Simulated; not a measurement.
# How long does r²SCAN take for Si2NH4Cl?

Si2NH4Cl (SMILES [SiH2]=N[SiH2]Cl) has 8 atoms, and is taken here as neutral and with spin multiplicity 1. A run at the r²SCAN-D4/def2-SVP level (88 basis functions) needed 2.4 s, on 1 thread of an Intel Xeon Platinum 8259CL (Cascade Lake).

Neighbour distances: Si–Cl 2.04 Å, Si–N 1.61 to 1.71 Å, Si–H 1.46 Å. Single points, computed with an electronic-structure code. Each run used 1 thread of an Intel Xeon Platinum 8259CL (Cascade Lake).
- r²SCAN-D4 (def2-SVP, 88 functions; no search from other starts): 2.4 s; energy −1095.89732 hartree, HOMO–LUMO gap 3.61 eV
- HF (STO-3G, 36 functions): 0.34 s; energy −1081.84666 hartree

No cost ratio is given, since the runs differ in settings.

The r²SCAN-D4/def2-SVP run was launched with `dft run input.yaml --threads 1 --pin off --max-ram 2610MiB --events-out events.jsonl --progress --plain --runs-dir runs`.

Times are wall-clock times, each measured once on a shared host, where other jobs can slow it. The program was a development build of December 2026, and later builds may differ in speed. Unless noted, its times include a search for a lower state from other starts. The results hold for the settings shown, and need not be converged.
